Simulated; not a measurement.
# What PBE and revPBE0 cost for PuS3

The system is a crystal of composition PuS3. A run at the revPBE0 level (4 atoms, 6×6×6 k mesh) finished in 4.2 min, on 4 threads of an Arm Neoverse V1, building on an earlier run.

Cell: 4 atoms, space group I4/mmm, edges of 5.712 Å, angles of 139.4°, 139.4° and 58.7°, 19.51 Å³ per atom. Single points with forces, stress and populations, computed with an electronic-structure code. Settings: a 6×6×6 k mesh; spin-polarised. Hardware for each run: 4 threads of an Arm Neoverse V1.
- PBE (plane waves to 420 eV with PAW; also fields on a grid): 5.8 s; no gap, pressure −4.8 GPa, net moment 4.37 μB
- revPBE0 (plane waves to 420 eV with PAW; started from an earlier run; also DOS): 4.2 min; no gap, pressure −2.2 GPa, net moment 4.37 μB
- r²SCANh (plane waves to 500 eV with PAW; started from an earlier run; also DOS and fields on a grid): 5.7 min; no gap, pressure −2.8 GPa, net moment 4.37 μB

No ratio to PBE is drawn for revPBE0 or r²SCANh, since the runs differ in settings.

The revPBE0 run was launched with `dft run input.yaml --threads 4 --pin off --max-ram 6144MiB --backend cpu --events-out ev --progress --plain --runs-dir out`.

Times are wall-clock times, each measured once on a host shared with other jobs, which makes it rough. The times of the program are those of a development build of December 2026. With spin, its times can include a search for a lower state. Some runs may not have reached the lowest state. Results belong to these settings; their convergence is not shown here.
